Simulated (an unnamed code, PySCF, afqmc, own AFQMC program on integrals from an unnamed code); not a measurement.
BHCl: results and run times by method

BHCl has 3 atoms, and is taken here as neutral and with spin multiplicity 2. A run at the AFQMC/CISD/def2-TZVP level (74 basis functions) finished in afqmc, on one NVIDIA H100 GPU and 2 threads of an AMD EPYC 7R13 (Zen 3), building on an earlier run.

Neighbour distances: B–Cl 1.71 Å, B–H 1.19 Å. Single points, computed with the unnamed code.

Method    Basis                       Energy (hartree)  Correlation energy (hartree)  Wall time  Hardware                                            Notes
PBE       cc-pVDZ (37 functions)      −485.36294        –                             0.48 s     1 thread, AMD EPYC 7R13 (Zen 3)                     unrestricted
r²SCAN    cc-pVDZ (37 functions)      −485.55199        –                             1.0 s      1 thread, AMD EPYC 7R13 (Zen 3)                     unrestricted
HF        cc-pVDZ (37 functions)      −484.73592        –                             0.21 s     1 thread, AMD EPYC 7R13 (Zen 3)                     unrestricted
B3LYP     cc-pVDZ (37 functions)      −485.61659        –                             0.60 s     1 thread, AMD EPYC 7R13 (Zen 3)                     unrestricted
PBE0      cc-pVDZ (37 functions)      −485.41003        –                             0.63 s     1 thread, AMD EPYC 7R13 (Zen 3)                     unrestricted
ωB97M-V   cc-pVDZ (37 functions)      −485.55534        –                             2.1 s      1 thread, AMD EPYC 7R13 (Zen 3)                     unrestricted
B2PLYP    cc-pVDZ (37 functions)      −485.42026        –                             0.72 s     1 thread, AMD EPYC 7R13 (Zen 3)                     6 frozen orbitals; unrestricted
RPA@PBE   cc-pVDZ (37 functions)      −485.06988        −0.34866                      0.60 s     1 thread, AMD EPYC 7R13 (Zen 3)                     6 frozen orbitals; unrestricted
CCSD(T)   cc-pVDZ (37 functions)      −484.96312        −0.22720                      0.90 s     1 thread, AMD EPYC 7R13 (Zen 3)                     6 frozen orbitals; unrestricted
CCSD(T)   def2-QZVPP (157 functions)  −485.09279        −0.32824                      13 s       4 threads, Arm Neoverse V1                          6 frozen orbitals; unrestricted
CCSDT(Q)  cc-pVDZ (37 functions)      −484.96424        −0.22831                      11 s       1 thread, AMD EPYC 7R13 (Zen 3)                     6 frozen orbitals; unrestricted
CCSDTQ    cc-pVDZ (37 functions)      −484.96421        −0.22829                      77 s       1 × NVIDIA H100 + 2 threads, AMD EPYC 7R13 (Zen 3)  6 frozen orbitals; unrestricted
full CI   6-31G (24 functions)        −484.77076        –                             9.5 s      1 × NVIDIA H100 + 2 threads, AMD EPYC 7R13 (Zen 3)  6 frozen orbitals; restricted open-shell

No ratio to PBE/cc-pVDZ is drawn for the higher levels, because of different hardware or settings or searches for a lower state. CCSDTQ/cc-pVDZ lies 1.09 millihartree below CCSD(T)/cc-pVDZ.

Neighbour distances at the start: B–Cl 1.71 Å, B–H 1.19 Å. Geometry optimisations, computed with the unnamed code. Settings: unrestricted.

Method     Basis                      Energy (hartree)  Correlation energy (hartree)  Dipole (D)  Wall time  Hardware                                                Notes
PBE-D4     def2-TZVPP (87 functions)  −485.38360        –                             0.55        3.2 s      2 threads, virtual AMD Turin (Zen 5)
r²SCAN-D4  def2-TZVPP (87 functions)  −485.56943        –                             0.47        3.8 s      2 threads, virtual AMD Turin (Zen 5)
B3LYP-D4   def2-TZVPP (87 functions)  −485.63826        –                             0.50        5.0 s      2 threads, virtual AMD Turin (Zen 5)
B2PLYP     def2-TZVPP (87 functions)  −485.45838        –                             –           12 s       2 threads, virtual AMD Turin (Zen 5)                    6 frozen orbitals
MP2        def2-TZVPP (87 functions)  −485.01523        −0.26447                      –           32 s       1 thread, Intel Xeon at 2.5 GHz (Skylake/Cascade Lake)  6 frozen orbitals
CCSD(T)    cc-pV(T+d)Z                −485.06292        −0.30400                      –           60 s       2 threads, Arm Neoverse V2                              6 frozen orbitals

No ratio to PBE-D4/def2-TZVPP is drawn for the higher levels, because of different hardware or settings or possibly different numbers of steps.

Another geometry was used too. Neighbour distances: B–Cl 1.72 Å, B–H 1.21 Å. Single point, run with afqmc (an in-house AFQMC program). Settings: def2-TZVP (74 functions); unrestricted; 11 correlated electrons; integrals made beforehand. AFQMC/CISD (phaseless, with the CISD trial state; statistical error 0.15 millihartree) result: energy −485.05066 hartree.

Neighbour distances: B–Cl 1.71 Å, B–H 1.19 Å. Single points, computed with PySCF 2.14.0. Settings: def2-TZVP (74 functions); unrestricted. Each run used 1 thread of an Arm Neoverse V1.

Method   Energy (hartree)  Correlation energy (hartree)  Dipole (D)  Notes
PBE      −485.38210        –                             0.56
r²SCAN   −485.56890        –                             0.47
B3LYP    −485.63594        –                             0.50
B2PLYP   −485.45651        –                             –           6 frozen orbitals
CCSD(T)  −485.04966        −0.29921                      –           6 frozen orbitals

No ratio to PBE is drawn for the higher levels, since the runs differ in settings.

The AFQMC/CISD/def2-TZVP run was launched with:
    afqmc ham --method phaseless --trial cisd --walkers 3400 --populations 20 --least-time 60 --time-step 0.005 --steps-per-block 50 --equilibration-blocks 28 --max-blocks 4000 --target-error 0.0002 --factor-cut 1e-05 --start spin_pure --seed 5908 --release-times 0.24,0.51,0.99,1.62,2.4 --release-step 0.03 --release-every 3 --taylor-order 6

Times are wall-clock times, each measured once on a host shared with other jobs, which makes it rough. Other jobs may have used the GPU too. The unnamed code was a development build of December 2026, and later builds may differ in speed. Unless noted, its times include a search for a lower state from other starts. The results hold for the settings shown, and need not be converged.
